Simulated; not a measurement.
# What HF and r²SCAN cost for BSnHOCl

BSnHOCl (SMILES [B][O][SnH][Cl]) has 5 atoms, and is taken here as neutral and with spin multiplicity 2. A run at the r²SCAN-D4/def2-SVP level (77 basis functions) finished in 8.1 s, on 1 thread of an AMD EPYC (Zen 3). Every run below took under ten seconds.

Neighbour distances: Sn–Cl 2.37 Å, Sn–O 2.44 Å, B–O 1.19 Å, Sn–H 2.02 Å. Single points, run with an electronic-structure code. Settings: unrestricted. Each run used 1 thread of an AMD EPYC (Zen 3).
- r²SCAN-D4 (def2-SVP, 77 functions; no search from other starts; core potential): 8.1 s; energy −774.94000 hartree
- HF (STO-3G, 47 functions): 7.8 s; energy −6516.65521 hartree

No ratio is drawn from the two times, since the runs differ in settings.

The r²SCAN-D4/def2-SVP run was launched with `dft run input.yaml --threads 1 --pin off --max-ram 2610MiB --events-out events.jsonl --progress --plain --runs-dir runs`.

Each time is the wall time of a single run on a shared host, where other jobs can slow it. The program was a development build of December 2026, and later builds may differ in speed. Unless noted, its times include a search for a lower state from other starts. Results belong to these settings; their convergence is not shown here.
